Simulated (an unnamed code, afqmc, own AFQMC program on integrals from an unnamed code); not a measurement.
# How long does CCSDT(Q) take for CH2B?

CH2B has 4 atoms, and is taken here with a charge of +1 and with spin multiplicity 3, which need not be its ground state. A run at the CCSDT(Q)/cc-pVTZ level (88 basis functions) needed 8.5 s in the unnamed code, on one NVIDIA H100 GPU and 2 threads of an AMD EPYC 7R13 (Zen 3).

Neighbour distances: B–C 1.53 Å, C–H 1.09 Å, B–H 1.20 Å. Single points, run with the unnamed code. Settings: unrestricted.

| Method | Basis | Energy (hartree) | Correlation energy (hartree) | Wall time | Hardware | Notes |
| --- | --- | --- | --- | --- | --- | --- |
| PBE | cc-pVTZ (88 functions) | −63.54072 | – | 1.8 s | 1 × NVIDIA H100 + 2 threads, AMD EPYC 7R13 (Zen 3) |  |
| revPBE | cc-pVTZ (88 functions) | −63.62963 | – | 2.6 s | 1 × NVIDIA H100 + 2 threads, AMD EPYC 7R13 (Zen 3) |  |
| r²SCAN | cc-pVTZ (88 functions) | −63.60004 | – | 2.1 s | 1 × NVIDIA H100 + 2 threads, AMD EPYC 7R13 (Zen 3) |  |
| HF | cc-pVTZ (88 functions) | −63.27126 | – | 0.30 s | 1 thread, AMD EPYC 7R13 (Zen 3) |  |
| B3LYP | cc-pVTZ (88 functions) | −63.64642 | – | 1.6 s | 1 × NVIDIA H100 + 2 threads, AMD EPYC 7R13 (Zen 3) |  |
| PBE0 | cc-pVTZ (88 functions) | −63.55123 | – | 1.6 s | 1 × NVIDIA H100 + 2 threads, AMD EPYC 7R13 (Zen 3) |  |
| ωB97M-V | cc-pVTZ (88 functions) | −63.60685 | – | 3.1 s | 1 × NVIDIA H100 + 2 threads, AMD EPYC 7R13 (Zen 3) |  |
| B2PLYP | cc-pVTZ (88 functions) | −63.57515 | – | 4.2 s | 1 × NVIDIA H100 + 2 threads, AMD EPYC 7R13 (Zen 3) | 2 frozen orbitals |
| RPA@PBE | cc-pVTZ (88 functions) | −63.61343 | −0.36635 | 4.2 s | 1 × NVIDIA H100 + 2 threads, AMD EPYC 7R13 (Zen 3) | 2 frozen orbitals |
| CCSD(T) | cc-pVTZ (88 functions) | −63.47890 | −0.20764 | 6.0 s | 1 × NVIDIA H100 + 2 threads, AMD EPYC 7R13 (Zen 3) | 2 frozen orbitals |
| CCSD(T) | def2-QZVPP (174 functions) | −63.49258 | −0.21712 | 15 s | 4 threads, Arm Neoverse V2 | 2 frozen orbitals |
| CCSDT(Q) | cc-pVTZ (88 functions) | −63.48064 | −0.20938 | 8.5 s | 1 × NVIDIA H100 + 2 threads, AMD EPYC 7R13 (Zen 3) | 2 frozen orbitals |

No ratio to PBE/cc-pVTZ is drawn for the higher levels, because of different hardware or settings or searches for a lower state. CCSDT(Q)/cc-pVTZ lies 1.74 millihartree below CCSD(T)/cc-pVTZ.

The geometry is the same as above. Single point, run with afqmc (an in-house AFQMC program). Settings: cc-pVDZ (38 functions); unrestricted; 8 correlated electrons; integrals made beforehand. AFQMC/HF (phaseless, with the HF trial state; statistical error 1.65 millihartree) result: energy −63.43602 hartree.

The CCSDT(Q)/cc-pVTZ run was launched with `dft run in.yaml --threads 2 --pin off --events-out ev --progress --plain --max-ram 15360MiB --backend cuda --devices 0, --max-vram 18GiB`.

Each time is the wall time of a single run on a shared host, where other jobs can slow it. Other jobs may have used the GPU too. The unnamed code was a development build of December 2026, and later builds may differ in speed. Unless noted, its times include a search for a lower state from other starts. The results hold for the settings shown, and need not be converged.
